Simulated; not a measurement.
# How long does CCSD(T) take for BSiNH5OF?

BSiNH5OF (SMILES NB(F)O[SiH3]) has 10 atoms, and is taken here as neutral and with spin multiplicity 1. A run at the CCSD(T)/def2-TZVPP level (236 basis functions) took 86 s, on 4 threads of an Arm Neoverse V2. Every run below took under five minutes.

Neighbour distances include: Si–O 1.64 Å, B–F 1.34 Å, B–O 1.36 Å, B–N 1.40 Å. Single points, run with an electronic-structure code. Each run used 4 threads of an Arm Neoverse V2.

| Method | Basis | Energy (hartree) | Correlation energy (hartree) | HOMO–LUMO gap (eV) | Dipole (D) | Wall time | Notes |
| --- | --- | --- | --- | --- | --- | --- | --- |
| LDA | def2-TZVPP (236 functions) | −544.40366 | – | 5.84 | – | 0.85 s |  |
| revPBE-D4 | def2-TZVPP (236 functions) | −547.35278 | – | 5.97 | – | 1.3 s |  |
| B97M-V | def2-TZVPP (236 functions) | −547.35967 | – | 6.49 | – | 6.0 s |  |
| r²SCAN-D4 | def2-TZVPP (236 functions) | −547.33985 | – | 6.72 | 2.53 | 3.2 s | also forces |
| HSE06-D4 | def2-TZVPP (236 functions) | −547.07525 | – | 7.47 | – | 1.9 s |  |
| PBE0-D4 | def2-TZVPP (236 functions) | −547.09432 | – | 8.25 | – | 1.8 s |  |
| r²SCANh-D4 | def2-TZVPP (236 functions) | −547.32590 | – | 7.55 | – | 3.3 s |  |
| B2PLYP | def2-TZVPP (236 functions) | −547.20417 | – | – | – | 3.3 s | 9 frozen orbitals |
| MP2 | def2-QZVPP (448 functions) | −546.62816 | −0.98594 | – | – | 13 s | 9 frozen orbitals |
| RPA@PBE | def2-TZVPP (236 functions) | −547.02033 | −1.46162 | – | – | 3.7 s | 9 frozen orbitals |
| CCSD(T) | def2-TZVPP (236 functions) | −546.59498 | −0.97445 | – | – | 86 s | 9 frozen orbitals |

With matching settings and hardware, B2PLYP/def2-TZVPP took about 2.5 times as long as revPBE-D4/def2-TZVPP, RPA@PBE/def2-TZVPP about 2.9 times and CCSD(T)/def2-TZVPP about 66 times. No ratio to revPBE-D4/def2-TZVPP is drawn for r²SCAN-D4/def2-TZVPP or MP2/def2-QZVPP, since the runs differ in settings.

The CCSD(T)/def2-TZVPP run was launched with `dft run in.yaml --threads 4 --pin off --events-out ev --progress --plain --max-ram 10444MiB`.

Times are wall-clock times, each measured once on a host shared with other jobs, which makes it rough. The program was a development build of December 2026, and later builds may differ in speed. Unless noted, its times include a search for a lower state from other starts. The results hold for the settings shown, and need not be converged.
